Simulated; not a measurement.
# Timings for MgMnAlS4: PBE and r²SCAN

The system is a crystal of composition MgMnAlS4. A run at the r²SCAN level (14 atoms, 7×7×7 k mesh) finished in 12 min, on 1 thread of an Arm Neoverse V2.

Cell: 14 atoms, space group Imma, edges of 7.248 Å, angles of 119.7°, 119.4° and 90.7°, 19.36 Å³ per atom. Single points with forces, stress, populations and field gradients, computed with an electronic-structure code. Settings: a 7×7×7 k mesh; spin-polarised. Each run used 1 thread of an Arm Neoverse V2.

| Method | Basis | Gap (eV) | Pressure (GPa) | Largest force (eV/Å) | Net moment (μB) | Wall time |
| --- | --- | --- | --- | --- | --- | --- |
| PBE | PAW, 420 eV | none | −0.2 | 0.092 | 8.00 | 4.9 min |
| r²SCAN | PAW, 500 eV | none | −0.9 | 0.107 | 8.00 | 12 min |

No ratio is drawn from the two times, since the runs differ in settings.

The r²SCAN run was launched with `dft run input.yaml --threads 1 --pin off --max-ram 3072MiB --backend cpu --events-out ev --progress --plain --runs-dir out`.

Times are wall-clock times, each measured once on a shared host, where other jobs can slow it. The times of the program are those of a development build of December 2026. With spin, its times can include a search for a lower state. Results belong to these settings; their convergence is not shown here.
